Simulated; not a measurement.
What HF and r²SCAN cost for C2NSe

C2NSe (SMILES [C]#CN=[Se]) has 4 atoms, and is taken here as neutral and with spin multiplicity 2. A run at the r²SCAN-D4/def2-SVP level (74 basis functions) finished in 59 s, on 1 thread of an Intel Xeon Platinum 8259CL (Cascade Lake). Every run below took under a minute.

Neighbour distances: N–Se 1.64 Å, C–N 1.23 Å, C–C 1.28 Å. Single points, run with an electronic-structure code. Settings: unrestricted. Each one ran with 1 thread of an Intel Xeon Platinum 8259CL (Cascade Lake).

Method     Basis                    Energy (hartree)  Wall time  Notes
r²SCAN-D4  def2-SVP (74 functions)  −2531.84386       59 s       no search from other starts
HF         STO-3G (33 functions)    −2501.88287       14 s

No ratio is drawn from the two times, since the runs differ in settings. ⟨S²⟩ of the unrestricted determinant reaches 1.53, against 0.75 for a pure spin state.

The r²SCAN-D4/def2-SVP run was launched with:
    dft run input.yaml --threads 1 --pin off --max-ram 2610MiB --events-out events.jsonl --progress --plain --runs-dir runs

Each time is the wall time of a single run on a host shared with other jobs, which makes it rough. The program was a development build of December 2026, and later builds may differ in speed. Unless noted, its times include a search for a lower state from other starts. Results belong to these settings; their convergence is not shown here.
